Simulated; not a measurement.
# Timings for CH3AlSiSn: HF and r²SCAN

CH3AlSiSn (SMILES [CH]1=[Al-2][Sn]#[Si]1.[H+].[H+]) has 7 atoms, and is taken here as neutral and with spin multiplicity 1. A run at the r²SCAN-D4/def2-SVP level (91 basis functions) took 3.9 s, on 1 thread of an Arm Neoverse V1. Every run below took under ten seconds.

Neighbour distances include: Sn–Si 2.82 Å, Al–Sn 2.73 Å, Si–C 1.78 Å, Al–C 2.00 Å. No bond of normal length joins CHAlSiSn, H and H, which come within 2.15 Å. Single points, run with an electronic-structure code. Hardware for each run: 1 thread of an Arm Neoverse V1.

| Method | Basis | Energy (hartree) | Wall time | Notes |
| --- | --- | --- | --- | --- |
| r²SCAN-D4 | def2-SVP (91 functions) | −785.77678 | 3.9 s | no search from other starts; core potential |
| HF | STO-3G (53 functions) | −6526.70005 | 1.3 s |  |

No cost ratio is given, since the runs differ in settings.

The r²SCAN-D4/def2-SVP run was launched with `dft run input.yaml --threads 1 --pin off --max-ram 2610MiB --events-out events.jsonl --progress --plain --runs-dir runs`.

Times are wall-clock times, each measured once on a host shared with other jobs, which makes it rough. The program was a development build of December 2026, and later builds may differ in speed. Unless noted, its times include a search for a lower state from other starts. Results belong to these settings; their convergence is not shown here.
